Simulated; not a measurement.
CH7GaGeO2: results and run times by method

CH7GaGeO2 (SMILES O[CH2][GaH][O][GeH3]) has 12 atoms, and is taken here as neutral and with spin multiplicity 1. A run at the CCSD(T)/def2-SVP level (141 basis functions) needed 13 s, on 4 threads of an Intel Xeon Platinum 8488C (Sapphire Rapids). Every run below took under a minute.

Neighbour distances include: Ge–O 1.77 Å, Ga–O 1.79 Å, Ga–C 1.98 Å, C–O 1.42 Å. Single points, run with an electronic-structure code. Each run used 4 threads of an Intel Xeon Platinum 8488C (Sapphire Rapids).

Method      Basis                       Energy (hartree)  Correlation energy (hartree)  HOMO–LUMO gap (eV)  Dipole (D)  Wall time  Notes
BLYP-D4     def2-TZVPP (287 functions)  −4194.81296       –                             4.56                –           1.7 s
revPBE-D4   def2-TZVPP (287 functions)  −4194.37959       –                             4.69                –           1.6 s
B97M-V      def2-TZVPP (287 functions)  −4193.92236       –                             5.08                –           6.5 s
r²SCAN-D4   def2-TZVPP (287 functions)  −4194.60545       –                             5.18                2.33        3.7 s      also forces
HSE06-D4    def2-TZVPP (287 functions)  −4193.99021       –                             5.99                –           3.6 s
PBE0-D4     def2-TZVPP (287 functions)  −4194.00019       –                             6.76                –           3.3 s
r²SCANh-D4  def2-TZVPP (287 functions)  −4194.57536       –                             5.96                –           4.6 s
PBE-QIDH    def2-TZVPP (287 functions)  −4193.30720       –                             –                   –           5.5 s      21 frozen orbitals
MP2         def2-TZVPP (287 functions)  −4191.53183       −1.14341                      –                   –           4.2 s      21 frozen orbitals
RPA@PBE     def2-TZVPP (287 functions)  −4192.09307       −1.80258                      –                   –           5.5 s      21 frozen orbitals
CCSD(T)     def2-SVP (141 functions)    −4190.65315       −1.01375                      –                   –           13 s       21 frozen orbitals

At the same numerical settings on the same kind of machine, PBE-QIDH/def2-TZVPP took about 3.2 times as long as BLYP-D4/def2-TZVPP, MP2/def2-TZVPP about 2.4 times and RPA@PBE/def2-TZVPP about 3.2 times. No ratio to BLYP-D4/def2-TZVPP is drawn for r²SCAN-D4/def2-TZVPP or CCSD(T)/def2-SVP, since the runs differ in settings.

The CCSD(T)/def2-SVP run was launched with:
    dft run in.yaml --threads 4 --pin off --events-out ev --progress --plain --max-ram 10444MiB

Each time is the wall time of a single run on a host shared with other jobs, which makes it rough. The times of the program are those of a development build of December 2026. Unless noted, its times include a search for a lower state from other starts. The results hold for the settings shown, and need not be converged.
